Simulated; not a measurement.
# How long does PBE0 take for C4H16BNSi2?

C4H16BNSi2 has 24 atoms, and is taken here with a charge of −1 and with spin multiplicity 2. A run at the PBE0-D3(BJ)-ATM/x2c-TZVPPall level (494 basis functions) finished in 9.5 s, on one NVIDIA H100 GPU and 4 threads of an AMD EPYC 7R13 (Zen 3). Every run below took under a minute.

Neighbour distances include: Si–N 1.76 to 1.77 Å, Si–C 1.86 to 1.87 Å, B–N 1.41 Å, Si–H 1.49 Å. Single point with forces, run with an electronic-structure code. Settings: def2-SVP (200 functions); restricted open-shell. B3LYP took 24 s on 4 threads of an AMD EPYC 7R13 (Zen 3). Result: energy −820.38465 hartree.

Another geometry was used too. Neighbour distances include: Si–N 1.64 to 1.70 Å, Si–C 1.73 to 2.04 Å, B–N 1.29 Å, Si–H 1.44 to 1.54 Å. The geometry need not be a minimum. Single point, computed with an electronic-structure code. Settings: x2c-TZVPPall (494 functions); unrestricted. PBE0-D3(BJ)-ATM took 9.5 s on one NVIDIA H100 GPU and 4 threads of an AMD EPYC 7R13 (Zen 3). Result: energy −821.42934 hartree.

The PBE0-D3(BJ)-ATM/x2c-TZVPPall run was launched with `dft run in.yaml --threads 4 --pin off --events-out ev --progress --plain --max-ram 46080MiB --backend cuda --devices 0, --max-vram 37GiB`.

Times are wall-clock times, each measured once on a host shared with other jobs, which makes it rough. Other jobs may have used the GPU too. The times of the program are those of a development build of December 2026. Unless noted, its times include a search for a lower state from other starts. Results belong to these settings; their convergence is not shown here.
